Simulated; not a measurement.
# What HF and r²SCAN cost for AlSiNH5Cl3

AlSiNH5Cl3 (SMILES N[SiH](Cl)[Cl+][AlH2-][Cl]) has 11 atoms, and is taken here as neutral and with spin multiplicity 1. A run at the r²SCAN-D4/def2-SVP level (129 basis functions) took 1.6 s, on 2 threads of an Intel Xeon 6975P-C (Granite Rapids). Every run below took under ten seconds.

Neighbour distances include: Si–Cl 1.99 to 2.09 Å, Al–Cl 2.06 to 2.23 Å, Si–N 1.70 Å, Si–H 1.46 Å. Single points, run with an electronic-structure code. Each one ran with 2 threads of an Intel Xeon 6975P-C (Granite Rapids).
- r²SCAN-D4 (def2-SVP, 129 functions; no search from other starts): 1.6 s; energy −1969.64984 hartree
- HF (STO-3G, 55 functions): 0.24 s; energy −1945.21769 hartree

No cost ratio is given, since the runs differ in settings.

The r²SCAN-D4/def2-SVP run was launched with `dft run input.yaml --threads 2 --pin off --max-ram 4350MiB --events-out events.jsonl --progress --plain --runs-dir runs`.

Times are wall-clock times, each measured once on a host shared with other jobs, which makes it rough. The program was a development build of December 2026, and later builds may differ in speed. Unless noted, its times include a search for a lower state from other starts. The results hold for the settings shown, and need not be converged.
